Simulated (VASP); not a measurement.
# What PBE and r²SCAN cost for NiAs

The system is a crystal of composition NiAs. A relaxation of cell and atoms at the r²SCAN level (4 atoms, 12×12×7 k mesh) took 9.4 min in VASP, with 1 MPI rank on an Intel Xeon Platinum 8488C (Sapphire Rapids). Every run below took under ten minutes.

Starting cell: 4 atoms, space group P6_3/mmc, edges of 3.610, 3.610 and 5.028 Å, angles of 90°, 90° and 120°, 14.19 Å³ per atom. Relaxations of cell and atoms, run with VASP 6.6.1. Settings: plane waves to 600 eV with PAW (As, Ni); a 12×12×7 k mesh; no spin polarisation.

| Method | Relaxed volume (Å³/atom) | Gap (eV) | Wall time | Hardware |
| --- | --- | --- | --- | --- |
| AM05 | 13.81 | none | 5.1 min | 1 MPI rank, Intel Xeon Platinum 8488C (Sapphire Rapids) |
| PBE | 14.55 | none | 3.0 min | 1 MPI rank, AMD EPYC 9R45 (Zen 5) |
| r²SCAN | 14.09 | none | 9.4 min | 1 MPI rank, Intel Xeon Platinum 8488C (Sapphire Rapids) |

No ratio to PBE is drawn for r²SCAN, since the runs differ in hardware. The cell relaxes to 14.09 Å³ per atom with r²SCAN, against 14.55 with PBE.

The r²SCAN run was launched with `mpirun -np 1 vasp_std > vasp.out`.

Times are wall-clock times, each measured once on a host shared with other jobs, which makes it rough. The results hold for the settings shown, and need not be converged.
